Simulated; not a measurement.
# ZrTe2 at 9 levels of theory: results, times and hardware

ZrTe2 has 3 atoms, and is taken here as neutral and with spin multiplicity 3, which need not be its ground state. A run at the RPA@PBE/def2-TZVP level (140 basis functions) took 6.0 s, on 4 threads of an Arm Neoverse V1, building on an earlier run. Every run below took under a minute.

Neighbour distances: Zr–Te 2.61 Å. Single points, computed with an electronic-structure code. Settings: unrestricted; no search from other starts. Each run used 4 threads of an Arm Neoverse V1.

| Method | Basis | Energy (hartree) | Correlation energy (hartree) | Wall time | Notes |
| --- | --- | --- | --- | --- | --- |
| LDA | def2-TZVP (140 functions) | −582.26533 | – | 1.4 s | core potential; started from an earlier run |
| PBE-D4 | def2-TZVP (140 functions) | −583.15138 | – | 3.1 s | core potential; started from an earlier run |
| r²SCAN-D4 | def2-TZVP (140 functions) | −583.37472 | – | 9.0 s | core potential; started from an earlier run |
| HF | STO-3G (81 functions) | −16597.56654 | – | 2.5 s |  |
| HSE06-D4 | def2-TZVP (140 functions) | −583.14771 | – | 5.0 s | core potential; started from an earlier run |
| PBE0-D4 | def2-TZVP (140 functions) | −583.15077 | – | 5.5 s | core potential; started from an earlier run |
| ωB97M-V | def2-TZVP (140 functions) | −582.97983 | – | 50 s | core potential; started from an earlier run |
| MP2 | def2-TZVP (140 functions) | −581.76474 | −1.18651 | 3.5 s | 8 frozen orbitals; core potential; started from an earlier run |
| RPA@PBE | def2-TZVP (140 functions) | −582.08673 | −1.56835 | 6.0 s | 8 frozen orbitals; core potential; started from an earlier run |

No ratio to PBE-D4/def2-TZVP is drawn for the higher levels, because of a start from an earlier run. ⟨S²⟩ of the unrestricted determinant reaches 2.21, against 2.00 for a pure spin state.

The RPA@PBE/def2-TZVP run was launched with `dft run in.yaml --threads 4 --pin off --events-out ev --progress --plain --max-ram 3916MiB`.

Each time is the wall time of a single run on a host shared with other jobs, which makes it rough. The program was a development build of December 2026, and later builds may differ in speed. Results belong to these settings; their convergence is not shown here.
